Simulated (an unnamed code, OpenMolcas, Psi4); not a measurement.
What PBE cost for CCl2FNSi

CCl2FNSi has 6 atoms, and is taken here with a charge of +1 and with spin multiplicity 2.

Neighbour distances: Si–Cl 2.01 Å, Si–F 1.57 Å, Si–C 1.83 Å, C–N 1.15 Å. Single points, computed with the unnamed code. Settings: cc-pVDZ (96 functions); unrestricted. Each run used 1 thread of an Arm Neoverse V1.

Method   Energy (hartree)  Correlation energy (hartree)  Wall time  Notes
PBE      −1401.59436       –                             92 s
SVWN5    −1396.78247       –                             29 s
r²SCAN   −1402.13716       –                             2.7 min
HF       −1399.42471       –                             90 s
B3LYP    −1402.34694       –                             77 s
HSE06    −1401.64840       –                             86 s
PBE0     −1401.67675       –                             60 s
B2PLYP   −1401.73047       –                             1.7 min    18 frozen orbitals
MP2      −1400.17974       −0.75503                      77 s       18 frozen orbitals
RPA@PBE  −1400.61759       −1.28672                      2.8 min    18 frozen orbitals

No ratio to PBE is drawn for the higher levels, because of searches for a lower state.

The geometry is the same as above. Single points, computed with Psi4 1.11. Settings: cc-pVDZ (96 functions); unrestricted.

Method   Energy (hartree)  Correlation energy (hartree)  Hardware                                             Notes
HF       −1399.40535       –                             1 thread, Intel Xeon Platinum 8259CL (Cascade Lake)
ωB97X-V  −1402.03944       –                             1 thread, Intel Xeon Platinum 8259CL (Cascade Lake)
B2PLYP   −1401.73058       –                             1 thread, Intel Xeon Platinum 8259CL (Cascade Lake)  18 frozen orbitals; density fitting for correlation
MP2      −1400.21337       −0.80802                      1 thread, Intel Xeon Platinum 8259CL (Cascade Lake)  18 frozen orbitals
MP3      −1400.23339       −0.82804                      1 thread, Intel Xeon Platinum 8259CL (Cascade Lake)  18 frozen orbitals
CCSD     −1400.24622       −0.84087                      1 thread, AMD EPYC 7R43 (Zen 3)                      18 frozen orbitals

MP2 gives 96 % of the correlation energy of CCSD.

The geometry is the same as above. Single points, run with OpenMolcas 26.06. Settings: cc-pVDZ (96 functions); unrestricted. Hardware for each run: 1 thread of an Intel Xeon 6975P-C (Granite Rapids).

Method  Energy (hartree)
PBE     −1401.59436
r²SCAN  −1402.13718
HF      −1399.40535
PBE0    −1401.67675

The CCSD run was launched with:
    psi4 job.inp job.out -n 1

Each time is the wall time of a single run on a host shared with other jobs, which makes it rough. The times of the unnamed code are those of a development build of December 2026. Unless noted, its times include a search for a lower state from other starts. Results belong to these settings; their convergence is not shown here.
